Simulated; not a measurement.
# What HF and r²SCAN cost for CH7KN2Si

CH7KN2Si has 12 atoms, and is taken here as neutral and with spin multiplicity 1. A run at the r²SCAN-D4/def2-SVP level (119 basis functions) needed 3.3 s, on 2 threads of an Intel Xeon at 2.7 GHz. Every run below took under ten seconds.

Neighbour distances include: K–Si 3.75 Å, K–N 2.39 to 2.77 Å, K–C 2.98 Å, Si–N 1.68 Å. Single points, run with an electronic-structure code. Each one ran with 2 threads of an Intel Xeon at 2.7 GHz.
- r²SCAN-D4 (def2-SVP, 119 functions; no search from other starts): 3.3 s; energy −1040.82118 hartree
- HF (STO-3G, 44 functions): 0.32 s; energy −1027.62300 hartree

No ratio is drawn from the two times, since the runs differ in settings.

The r²SCAN-D4/def2-SVP run was launched with `dft run input.yaml --threads 2 --pin off --max-ram 4350MiB --events-out events.jsonl --progress --plain --runs-dir runs`.

Times are wall-clock times, each measured once on a shared host, where other jobs can slow it. The program was a development build of December 2026, and later builds may differ in speed. Unless noted, its times include a search for a lower state from other starts. The results hold for the settings shown, and need not be converged.
